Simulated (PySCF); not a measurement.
# C3H11AsGe: results and run times by method

C3H11AsGe (SMILES CC(C)[AsH][GeH3]) has 16 atoms, and is taken here as neutral and with spin multiplicity 1. An NMR calculation at the PBE0/pcSseg-1 level (188 basis functions) needed 29 s in PySCF, on 1 thread of an Intel Xeon Platinum 8488C (Sapphire Rapids).

Neighbour distances include: Ge–As 2.38 Å, C–As 2.01 Å, C–C 1.52 Å, As–H 1.51 Å. NMR calculations with field gradients, run with PySCF 2.14.0 (with in-house routines). Settings: pcSseg-1 (188 functions); density fitting. Each one ran with 1 thread of an Intel Xeon Platinum 8488C (Sapphire Rapids).
- BHandHLYP: 34 s; mean C shielding 158.2 ppm, mean H shielding 29.75 ppm, HOMO–LUMO gap 9.04 eV
- PBE0: 29 s; mean C shielding 157.9 ppm, mean H shielding 29.48 ppm, HOMO–LUMO gap 7.21 eV

No ratio is drawn from the two times, since the runs differ in settings.

Each time is the wall time of a single run on a shared host, where other jobs can slow it. Results belong to these settings; their convergence is not shown here.
